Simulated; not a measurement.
# The cost of calculations on C2H5NOSSi

C2H5NOSSi has 11 atoms, and is taken here with a charge of +1 and with spin multiplicity 2. A run at the r²SCAN-D4/ANO-RCC-VTZP level (258 basis functions) finished in 63 s, on 4 threads of an Arm Neoverse V1. Every run below took under five minutes.

Neighbour distances include: Si–S 2.13 Å, Si–O 1.64 Å, Si–N 1.69 Å, Si–C 1.83 Å. Single points, computed with an electronic-structure code. Settings: ANO-RCC-VTZP (258 functions); unrestricted. Each run used 4 threads of an Arm Neoverse V1.

| Method | Energy (hartree) | Wall time | Notes |
| --- | --- | --- | --- |
| SVWN5 | −894.30134 | 22 s | also forces |
| r²SCAN-D4 | −898.38667 | 63 s | density fitting |

No ratio is drawn from the two times, since the runs differ in settings.

The r²SCAN-D4 run was launched with `dft run in.yaml --threads 4 --pin off --events-out ev --progress --plain --max-ram 10444MiB`.

Times are wall-clock times, each measured once on a host shared with other jobs, which makes it rough. The program was a development build of December 2026, and later builds may differ in speed. Unless noted, its times include a search for a lower state from other starts. Results belong to these settings; their convergence is not shown here.
